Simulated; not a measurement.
The cost of calculations on C5H6OSeSi

C5H6OSeSi (SMILES O=Cc1ccc([SiH3])[se]1) has 14 atoms, and is taken here as neutral and with spin multiplicity 1. A run at the CCSD(T)/def2-SVP level (164 basis functions) needed 2.3 min, on 2 threads of an Intel Xeon at 2.7 GHz.

Neighbour distances include: C–Se 1.86 Å, Si–C 1.87 Å, C–O 1.21 Å, C–C 1.38 to 1.46 Å. Single points, run with an electronic-structure code. Each one ran with 2 threads of an Intel Xeon at 2.7 GHz.

Method   Basis                       Energy (hartree)  Correlation energy (hartree)  HOMO–LUMO gap (eV)  Dipole (D)  Wall time  Notes
PBE0     def2-SVPD (236 functions)   −2959.10818       –                             5.04                3.51        27 s       also forces
MP2      def2-TZVPP (360 functions)  −2957.96903       −1.41575                      –                   –           45 s       20 frozen orbitals
CCSD(T)  def2-SVP (164 functions)    −2957.10540       −1.25657                      –                   –           2.3 min    20 frozen orbitals

No ratio to PBE0/def2-SVPD is drawn for MP2/def2-TZVPP or CCSD(T)/def2-SVP, since the runs differ in settings.

Another geometry was used too. Neighbour distances include: C–Se 1.86 to 1.87 Å, Si–C 1.89 Å, C–O 1.21 Å, C–C 1.37 to 1.44 Å. Single point, run with an electronic-structure code. Settings: def2-SVP (164 functions); no search from other starts. r²SCAN-D4 took 5.1 s on 2 threads of an Intel Xeon at 2.7 GHz. Result: energy −2959.62680 hartree, HOMO–LUMO gap 3.26 eV.

The CCSD(T)/def2-SVP run was launched with:
    dft run input.yaml --threads 2 --pin off --max-ram 5220MiB --events-out events.jsonl --progress --plain --runs-dir runs

Times are wall-clock times, each measured once on a host shared with other jobs, which makes it rough. The program was a development build of December 2026, and later builds may differ in speed. Unless noted, its times include a search for a lower state from other starts. Results belong to these settings; their convergence is not shown here.
